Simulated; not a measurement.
AlNH2Br2 at 3 levels of theory: results, times and hardware

AlNH2Br2 (SMILES [NH2][Al]([Br])[Br]) has 6 atoms, and is taken here as neutral and with spin multiplicity 3, which need not be its ground state. A run at the CCSD(T)/def2-SVP level (106 basis functions) took 42 s, on 2 threads of an Arm Neoverse V2. Every run below took under a minute.

Neighbour distances: Al–Br 2.29 to 2.40 Å, Al–N 1.95 Å, N–H 1.02 Å. Single points, computed with an electronic-structure code. Settings: unrestricted. Each one ran with 2 threads of an Arm Neoverse V2.

Method   Basis                       Energy (hartree)  Correlation energy (hartree)  Wall time  Notes
MP2      def2-TZVPP (197 functions)  −5443.28586       −0.79058                      11 s       24 frozen orbitals
CCSD(T)  def2-SVP (106 functions)    −5442.40292       −0.69266                      42 s       24 frozen orbitals

No ratio is drawn from the two times, since the runs differ in settings.

Another geometry was used too. Neighbour distances: Al–Br 2.24 Å, Al–N 1.75 Å, N–H 1.01 Å. Single point, run with an electronic-structure code. Settings: def2-TZVPD (212 functions); unrestricted. PBE0 took 49 s on 2 threads of an Arm Neoverse V2. Result: energy −5445.94525 hartree.

The CCSD(T)/def2-SVP run was launched with:
    dft run input.yaml --threads 2 --pin off --max-ram 5220MiB --events-out events.jsonl --progress --plain --runs-dir runs

Each time is the wall time of a single run on a shared host, where other jobs can slow it. The program was a development build of December 2026, and later builds may differ in speed. Unless noted, its times include a search for a lower state from other starts. Results belong to these settings; their convergence is not shown here.
